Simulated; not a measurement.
# Timings for SnPH6OCl: LDA and PBE0

SnPH6OCl has 10 atoms, and is taken here as neutral and with spin multiplicity 1. A geometry optimisation at the PBE0/def2-SVP level (106 basis functions) needed 65 s, on 2 threads of an Intel Xeon Platinum 8559C (Emerald Rapids).

Neighbour distances at the start include: Sn–Cl 2.34 Å, Sn–O 1.97 Å, Sn–H 1.71 to 1.72 Å, P–H 1.42 Å. No bond of normal length joins SnH3OCl and PH3, which come within 2.21 Å. Geometry optimisation, computed with an electronic-structure code. Settings: def2-SVP (106 functions); core potential. PBE0 took 65 s on 2 threads of an Intel Xeon Platinum 8559C (Emerald Rapids). Result: energy −1094.02450 hartree, dipole 2.34 D.

Neighbour distances at the start include: Sn–Cl 2.35 Å, Sn–O 1.98 Å, Sn–H 1.71 to 1.73 Å, P–H 1.43 to 1.44 Å. No bond of normal length joins SnH3OCl and PH3, which come within 1.87 Å. Geometry optimisation, run with an electronic-structure code. Settings: def2-SVP (106 functions); core potential. LDA took 26 s on 2 threads of an Arm Neoverse V2. Result: energy −1090.69074 hartree, dipole 1.96 D.

The PBE0 run was launched with `dft run input.yaml --threads 2 --pin off --max-ram 3072MiB --backend cpu --events-out ev --progress --plain --runs-dir out`.

Times are wall-clock times, each measured once on a host shared with other jobs, which makes it rough. The program was a development build of December 2026, and later builds may differ in speed. Unless noted, its times include a search for a lower state from other starts. The results hold for the settings shown, and need not be converged.
